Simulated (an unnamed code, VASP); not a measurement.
How long does HSE06 take for C44AsH36?

The system is a wire of composition C44AsH36. A run at the HSE06 level (81 atoms, 1×1×1 k mesh) finished in 1.8 min in the unnamed code, on one NVIDIA H100 GPU and 2 threads of an AMD EPYC 7R13 (Zen 3).

Cell: 81 atoms, edges of 17.200, 17.200 and 7.539 Å, angles of 90°. Single point with forces, populations and analysis of states, computed with the unnamed code. Settings: plane waves to 420 eV with PAW; a 1×1×1 k mesh; spin-polarised. HSE06 took 1.8 min on one NVIDIA H100 GPU and 2 threads of an AMD EPYC 7R13 (Zen 3). Result: largest force 1.604 eV/Å.

At one k point in this cell, the results of HSE06 may be off. The forces show that the atoms are well away from equilibrium.

The cell is the same as above. Single point with forces, stress and populations, computed with VASP 6.6.1. Settings: plane waves to 520 eV with PAW (As, C, H); a 1×1×2 k mesh; spin-polarised; PBEsol. Result: gap 0.38 eV, largest force 0.455 eV/Å, net moment 0.98 μB.

A busy host probably lengthened the run of PBEsol.

The HSE06 run was launched with:
    dft run in.yaml --threads 2 --pin off --max-ram 20900MiB --runs-dir r --events-out ev --progress --plain --backend cuda --devices 0, --max-vram 18GiB

Times are wall-clock times, each measured once on a host shared with other jobs, which makes it rough. Other jobs may have used the GPU too. The unnamed code was a development build of December 2026, and later builds may differ in speed. With spin, its times can include a search for a lower state. Gaps lie between the cell's highest filled and lowest empty level on the k mesh. The 1×1×1 mesh is coarse, and a denser one would cost more. Results belong to these settings; their convergence is not shown here.
